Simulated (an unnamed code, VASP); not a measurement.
ScGa: results and run times by method

The system is a crystal of composition ScGa. A run at the PBE0 level (2 atoms, 3×3×3 k mesh) took 76 s in VASP, with 1 MPI rank on an Intel Xeon Platinum 8488C (Sapphire Rapids).

Starting cell: 2 atoms, space group Pm-3m, edges of 3.377 Å, angles of 90°, 19.26 Å³ per atom. Relaxation of cell and atoms, run with the unnamed code. Settings: plane waves to 500 eV with PAW; a 12×12×12 k mesh; no spin polarisation; r²SCAN. Result: relaxed volume 18.61 Å³/atom, no gap.

Another cell: 2 atoms, space group Pm-3m, edges of 3.439 Å, angles of 90°, 20.33 Å³ per atom. Single point with fields on a grid, run with VASP 6.6.1. Settings: plane waves to 400 eV with PAW (Ga_d, Sc_sv); a 3×3×3 k mesh; no spin polarisation. PBE0 took 76 s with 1 MPI rank on an Intel Xeon Platinum 8488C (Sapphire Rapids). Result: no gap, pressure −3.0 GPa.

The time of PBE0 includes a first step with PBE, which took 3.1 s.

Each step of the PBE0 run was launched with:
    mpirun -np 1 vasp_std > vasp.out

Times are wall-clock times, each measured once on a shared host, where other jobs can slow it. The unnamed code was a development build of December 2026. The 3×3×3 mesh is coarse, and a denser one would cost more. The results hold for the settings shown, and need not be converged.
